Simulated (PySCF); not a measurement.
# C3H4BFO2 at 5 levels of theory: results, times and hardware

C3H4BFO2 has 11 atoms, and is taken here as neutral and with spin multiplicity 1. A run at the MP2/3-21G level (71 basis functions) needed 5.4 s in PySCF, on 1 thread of an Arm Neoverse V1. Every run below took under five minutes.

Neighbour distances include: C–F 1.32 Å, C–O 1.42 to 1.43 Å, B–O 1.32 to 1.42 Å, C–C 1.33 Å. Single points with forces, run with PySCF 2.14.0. Each one ran with 1 thread of an Arm Neoverse V1.
- BLYP (6-31G, 71 functions): 37 s; energy −391.64784 hartree, HOMO–LUMO gap 3.41 eV, dipole 1.95 D
- HF (def2-SVP, 118 functions): 14 s; energy −389.47995 hartree, HOMO–LUMO gap 12.86 eV, dipole 1.99 D
- B3LYP (6-31G*, 113 functions; Cartesian functions): 70 s; energy −391.86150 hartree, HOMO–LUMO gap 5.39 eV, dipole 1.72 D
- PBE0 (def2-SVP, 118 functions): 67 s; energy −391.14768 hartree, HOMO–LUMO gap 5.84 eV, dipole 1.87 D
- MP2 (3-21G, 71 functions; 7 frozen orbitals): 5.4 s; energy −388.29690 hartree, correlation energy −0.65818 hartree

On like hardware and at like settings, PBE0/def2-SVP took about 4.9 times as long as HF/def2-SVP. No ratio to HF/def2-SVP is drawn for B3LYP/6-31G* or MP2/3-21G, since the runs differ in settings.

The MP2/3-21G run was launched with `OMP_NUM_THREADS=1 python input.py`.

Each time is the wall time of a single run on a host shared with other jobs, which makes it rough. Results belong to these settings; their convergence is not shown here.
